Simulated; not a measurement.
BSiP at 12 levels of theory: results, times and hardware

BSiP has 3 atoms, and is taken here with a charge of +1 and with spin multiplicity 2. A run at the CCSDT(Q)/cc-pVTZ level (98 basis functions) needed 25 s, on one NVIDIA H100 GPU and 2 threads of an AMD EPYC 7R13 (Zen 3). Every run below took under a minute.

Neighbour distances: B–P 1.76 Å, B–Si 1.94 Å. Single points, computed with an electronic-structure code.

Method    Basis                   Energy (hartree)  Correlation energy (hartree)  Wall time  Hardware                                            Notes
PBE       cc-pVTZ (98 functions)  −654.93563        –                             7.0 s      1 × NVIDIA H100 + 2 threads, AMD EPYC 7R13 (Zen 3)  unrestricted
revPBE    cc-pVTZ (98 functions)  −655.15508        –                             7.5 s      1 × NVIDIA H100 + 2 threads, AMD EPYC 7R13 (Zen 3)  unrestricted
r²SCAN    cc-pVTZ (98 functions)  −655.19947        –                             8.0 s      1 × NVIDIA H100 + 2 threads, AMD EPYC 7R13 (Zen 3)  unrestricted
HF        cc-pVTZ (98 functions)  −653.99756        –                             23 s       1 thread, AMD EPYC 7R13 (Zen 3)                     unrestricted
B3LYP     cc-pVTZ (98 functions)  −655.31863        –                             4.5 s      1 × NVIDIA H100 + 2 threads, AMD EPYC 7R13 (Zen 3)  unrestricted
PBE0      cc-pVTZ (98 functions)  −654.98471        –                             3.6 s      1 × NVIDIA H100 + 2 threads, AMD EPYC 7R13 (Zen 3)  unrestricted
ωB97M-V   cc-pVTZ (98 functions)  −655.23212        –                             9.5 s      1 × NVIDIA H100 + 2 threads, AMD EPYC 7R13 (Zen 3)  unrestricted
B2PLYP    cc-pVTZ (98 functions)  −655.00897        –                             9.0 s      1 × NVIDIA H100 + 2 threads, AMD EPYC 7R13 (Zen 3)  11 frozen orbitals; unrestricted
MP2       STO-3G (23 functions)   −646.68588        −0.12615                      0.69 s     1 thread, Arm Neoverse V2                           11 frozen orbitals; restricted open-shell
RPA@PBE   cc-pVTZ (98 functions)  −654.46909        −0.52509                      6.5 s      1 × NVIDIA H100 + 2 threads, AMD EPYC 7R13 (Zen 3)  11 frozen orbitals; unrestricted
CCSD(T)   cc-pVTZ (98 functions)  −654.30488        −0.33167                      17 s       1 × NVIDIA H100 + 2 threads, AMD EPYC 7R13 (Zen 3)  11 frozen orbitals; restricted open-shell
CCSDT(Q)  cc-pVTZ (98 functions)  −654.30941        −0.33619                      25 s       1 × NVIDIA H100 + 2 threads, AMD EPYC 7R13 (Zen 3)  11 frozen orbitals; restricted open-shell

No ratio to PBE/cc-pVTZ is drawn for the higher levels, because of different hardware or settings or searches for a lower state. ⟨S²⟩ of the unrestricted determinant reaches 1.78, against 0.75 for a pure spin state. CCSDT(Q)/cc-pVTZ lies 4.53 millihartree below CCSD(T)/cc-pVTZ.

The CCSDT(Q)/cc-pVTZ run was launched with:
    dft run in.yaml --threads 2 --pin off --events-out ev --progress --plain --max-ram 24576MiB --backend cuda --devices 0, --max-vram 18GiB

Each time is the wall time of a single run on a host shared with other jobs, which makes it rough. Other jobs may have used the GPU too. The times of the program are those of a development build of December 2026. Unless noted, its times include a search for a lower state from other starts. Results belong to these settings; their convergence is not shown here.
